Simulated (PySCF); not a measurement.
How long does B3LYP take for C10H11NO5?

C10H11NO5 (SMILES COC(=O)c1cc(CO)cc(C(=O)OC)n1) has 27 atoms, and is taken here as neutral and with spin multiplicity 1. An NMR calculation at the B3LYP/pcSseg-1 level (327 basis functions) took 4.1 min in PySCF, on 1 thread of an AMD EPYC 9R14 (Zen 4). Every run below took under ten minutes.

Neighbour distances include: C–O 1.21 to 1.42 Å, C–N 1.32 Å, C–C 1.39 to 1.51 Å, O–H 0.96 Å. NMR calculations, run with PySCF 2.14.0 (with in-house routines). Settings: pcSseg-1 (327 functions); density fitting. Each one ran with 1 thread of an AMD EPYC 9R14 (Zen 4).

Method  Mean C shielding (ppm)  Mean H shielding (ppm)  HOMO–LUMO gap (eV)  Wall time
PBE     59.1                    26.80                   3.24                7.2 min
B3LYP   56.0                    26.97                   5.27                4.1 min
PBE0    61.9                    26.84                   5.72                4.0 min

No ratio to PBE is drawn for B3LYP or PBE0, because of possibly different loads on the hosts. A busy host probably lengthened the runs of PBE, B3LYP and PBE0.

Each time is the wall time of a single run on a shared host, where other jobs can slow it. The results hold for the settings shown, and need not be converged.
